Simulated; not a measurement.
The cost of calculations on MgSi63C63

The system is a supercell of composition MgSi63C63 with a charge of −1 per cell. A run at the HSE06 level (127 atoms, 1×1×1 shifted k mesh) needed 2.3 min, on one NVIDIA H100 GPU and 4 threads of an AMD EPYC 7R13 (Zen 3), building on an earlier run. Every run below took under five minutes.

Cell: 127 atoms, edges of 12.388 Å, angles of 60°, 10.58 Å³ per atom. Single points with forces, run with an electronic-structure code. Settings: spin-polarised; total moment held. Each run used one NVIDIA H100 GPU and 4 threads of an AMD EPYC 7R13 (Zen 3).

Method  Basis                         k mesh         Gap (eV)  Largest force (eV/Å)  Net moment (μB)  Wall time  Notes
PBE     PAW (an earlier set), 420 eV  2×2×2 shifted  none      0.319                 1.00             87 s       started from an earlier run; also populations, field gradients and analysis of states
r²SCAN  PAW (an earlier set), 500 eV  2×2×2 shifted  none      0.513                 1.00             20 s
HSE06   PAW (an earlier set), 420 eV  1×1×1 shifted  –         0.318                 –                2.3 min    started from an earlier run; also populations, field gradients and analysis of states

No ratio to PBE is drawn for r²SCAN or HSE06, since the runs differ in settings. At one k point in this cell, the results of HSE06 may be off.

Each time is the wall time of a single run on a shared host, where other jobs can slow it. Other jobs may have used the GPU too. The program was a development build of December 2026, and later builds may differ in speed. With spin, its times can include a search for a lower state. The results hold for the settings shown, and need not be converged.
